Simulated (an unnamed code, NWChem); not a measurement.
Timings for C4H7ClO: PBE, CCSD(T) and more

C4H7ClO has 13 atoms, and is taken here with a charge of +1 and with spin multiplicity 2. A run at the CCSD(T)/def2-TZVPP level (295 basis functions) finished in 42 s in the unnamed code, on one NVIDIA H100 GPU and 2 threads of an AMD EPYC 7R13 (Zen 3).

Neighbour distances: C–Cl 1.78 Å, C–O 1.35 to 1.41 Å, C–C 1.32 to 1.51 Å, C–H 1.08 to 1.10 Å. Single points, run with the unnamed code. Settings: unrestricted. Each one ran with one NVIDIA H100 GPU and 2 threads of an AMD EPYC 7R13 (Zen 3).

Method     Basis                       Energy (hartree)  Correlation energy (hartree)  Wall time  Notes
PBE-D4     def2-TZVPP (295 functions)  −691.33977        –                             21 s
r²SCAN-D4  def2-TZVPP (295 functions)  −691.64689        –                             37 s
B3LYP-D4   def2-TZVPP (295 functions)  −691.83897        –                             21 s
PBE0-D4    def2-TZVPP (295 functions)  −691.38696        –                             24 s
ωB97M-V    def2-TZVPP (295 functions)  −691.67634        –                             22 s
B2PLYP     def2-TZVPP (295 functions)  −691.47652        –                             20 s       10 frozen orbitals
MP2        def2-QZVPP (565 functions)  −690.82979        −1.11953                      28 s       10 frozen orbitals
CCSD(T)    def2-TZVPP (295 functions)  −690.83334        −1.14636                      42 s       10 frozen orbitals

No ratio to PBE-D4/def2-TZVPP is drawn for the higher levels, because of different settings or searches for a lower state. A busy host probably lengthened these runs.

Neighbour distances: C–Cl 1.78 Å, C–O 1.35 to 1.41 Å, C–C 1.32 to 1.51 Å, C–H 1.08 to 1.10 Å. Single points, run with NWChem 7.3.0. Settings: 6-31G* (102 functions); unrestricted.

Method  Energy (hartree)  Correlation energy (hartree)  Notes
HF      −689.55997        –
M06-2X  −691.54378        –
MP2     −690.33713        −0.77716                      10 frozen orbitals

No ratio to HF is drawn for M06-2X or MP2, since the runs differ in hardware or settings.

The CCSD(T)/def2-TZVPP run was launched with:
    dft run in.yaml --threads 2 --pin off --events-out ev --progress --plain --max-ram 32768MiB --backend cuda --devices 0, --max-vram 18GiB

Each time is the wall time of a single run on a host shared with other jobs, which makes it rough. Other jobs may have used the GPU too. The unnamed code was a development build of December 2026, and later builds may differ in speed. Unless noted, its times include a search for a lower state from other starts. Results belong to these settings; their convergence is not shown here.
